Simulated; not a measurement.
# How long does CCSD(T) take for C6H6F2O?

C6H6F2O (SMILES C#CC(C)C(O)=C(F)F) has 15 atoms, and is taken here as neutral and with spin multiplicity 1. A run at the CCSD(T)/def2-SVP level (156 basis functions) finished in 3.6 min, on 2 threads of an Arm Neoverse N1. Every run below took under five minutes.

Neighbour distances include: C–F 1.33 to 1.34 Å, C–O 1.37 Å, C–C 1.22 to 1.55 Å, O–H 0.98 Å. Single points, run with an electronic-structure code. Hardware for each run: 2 threads of an Arm Neoverse N1.

| Method | Basis | Energy (hartree) | Correlation energy (hartree) | Wall time | Notes |
| --- | --- | --- | --- | --- | --- |
| MP2 | def2-TZVPP (363 functions) | −506.22161 | −1.68812 | 47 s | 9 frozen orbitals |
| CCSD(T) | def2-SVP (156 functions) | −505.37399 | −1.43853 | 3.6 min | 9 frozen orbitals |

No cost ratio is given, since the runs differ in settings.

Another geometry was used too. Neighbour distances include: C–F 1.33 to 1.35 Å, C–O 1.36 Å, C–C 1.20 to 1.53 Å, O–H 0.97 Å. Single point, run with an electronic-structure code. Settings: def2-SVP (156 functions); no search from other starts. r²SCAN-D4 took 6.6 s on 2 threads of an Arm Neoverse N1. Result: energy −506.40560 hartree, HOMO–LUMO gap 5.45 eV.

The CCSD(T)/def2-SVP run was launched with `dft run input.yaml --threads 2 --pin off --max-ram 5220MiB --events-out events.jsonl --progress --plain --runs-dir runs`.

Times are wall-clock times, each measured once on a host shared with other jobs, which makes it rough. The program was a development build of December 2026, and later builds may differ in speed. Unless noted, its times include a search for a lower state from other starts. Results belong to these settings; their convergence is not shown here.
